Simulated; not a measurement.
# CH3F3GeS at 3 levels of theory: results, times and hardware

CH3F3GeS (SMILES [F][Ge]([F])([F])[CH2]S) has 9 atoms, and is taken here as neutral and with spin multiplicity 1. A run at the CCSD(T)/def2-SVP level (121 basis functions) needed 27 s, on 2 threads of an Arm Neoverse V1. Every run below took under a minute.

Neighbour distances include: Ge–F 1.71 to 1.72 Å, Ge–C 1.93 Å, C–S 1.81 Å, S–H 1.35 Å. Single points, run with an electronic-structure code. Hardware for each run: 2 threads of an Arm Neoverse V1.
- MP2 (def2-TZVPP, 256 functions; 18 frozen orbitals): 9.0 s; energy −2812.46704 hartree, correlation energy −1.34308 hartree
- CCSD(T) (def2-SVP, 121 functions; 18 frozen orbitals): 27 s; energy −2811.38165 hartree, correlation energy −1.10018 hartree

No ratio is drawn from the two times, since the runs differ in settings.

Another geometry was used too. Neighbour distances include: Ge–F 1.72 Å, Ge–C 1.99 Å, C–S 1.83 Å, S–H 1.34 Å. Single point, computed with an electronic-structure code. Settings: def2-SVP (121 functions); no search from other starts. r²SCAN-D4 took 2.7 s on 2 threads of an Arm Neoverse V1. Result: energy −2813.91584 hartree, HOMO–LUMO gap 5.16 eV.

The CCSD(T)/def2-SVP run was launched with `dft run input.yaml --threads 2 --pin off --max-ram 5220MiB --events-out events.jsonl --progress --plain --runs-dir runs`.

Times are wall-clock times, each measured once on a shared host, where other jobs can slow it. The program was a development build of December 2026, and later builds may differ in speed. Unless noted, its times include a search for a lower state from other starts. The results hold for the settings shown, and need not be converged.
